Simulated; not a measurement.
# BH2SOF: results and run times by method

BH2SOF has 6 atoms, and is taken here as neutral and with spin multiplicity 1. A run at the CCSD(T)/def2-TZVPP level (163 basis functions) needed 27 s, on 2 threads of an Arm Neoverse V2. Every run below took under a minute.

Neighbour distances: B–F 1.29 Å, B–O 1.21 Å, S–H 1.34 Å. No bond of normal length joins BOF and H2S, which come within 2.86 Å. Single points, run with an electronic-structure code. Hardware for each run: 2 threads of an Arm Neoverse V2.

| Method | Basis | Energy (hartree) | Correlation energy (hartree) | HOMO–LUMO gap (eV) | Wall time | Notes |
| --- | --- | --- | --- | --- | --- | --- |
| LDA | def2-TZVPP (163 functions) | −596.66911 | – | – | 0.70 s |  |
| PBE-D4 | def2-TZVPP (163 functions) | −599.11909 | – | – | 1.1 s |  |
| B97M-V | def2-TZVPP (163 functions) | −599.35164 | – | – | 5.5 s |  |
| r²SCAN-D4 | def2-TZVPP (163 functions) | −599.37876 | – | – | 2.7 s |  |
| HF | STO-3G (26 functions) | −590.64171 | – | – | 0.10 s |  |
| B3LYP-D4 | def2-TZVPP (163 functions) | −599.53283 | – | – | 1.6 s |  |
| PBE0-D4 | def2-TZVPP (163 functions) | −599.14980 | – | 7.89 | 1.6 s |  |
| ωB97M-V | def2-TZVPP (163 functions) | −599.42349 | – | – | 5.5 s |  |
| PBE-QIDH | def2-TZVPP (163 functions) | −599.03615 | – | – | 3.0 s | 8 frozen orbitals |
| MP2 | def2-QZVPP (301 functions) | −598.72238 | −0.82803 | – | 8.0 s | 8 frozen orbitals |
| RPA@PBE | def2-TZVPP (163 functions) | −599.01910 | −1.19456 | – | 2.7 s | 8 frozen orbitals |
| CCSD(T) | def2-TZVPP (163 functions) | −598.68617 | −0.81276 | – | 27 s | 8 frozen orbitals |

At the same numerical settings on the same kind of machine, PBE-QIDH/def2-TZVPP took about 2.6 times as long as PBE-D4/def2-TZVPP, RPA@PBE/def2-TZVPP about 2.3 times and CCSD(T)/def2-TZVPP about 23 times. No ratio to PBE-D4/def2-TZVPP is drawn for MP2/def2-QZVPP, since the runs differ in settings.

The CCSD(T)/def2-TZVPP run was launched with `dft run in.yaml --threads 2 --pin off --events-out ev --progress --plain --max-ram 4352MiB`.

Times are wall-clock times, each measured once on a host shared with other jobs, which makes it rough. The times of the program are those of a development build of December 2026. Unless noted, its times include a search for a lower state from other starts. Results belong to these settings; their convergence is not shown here.
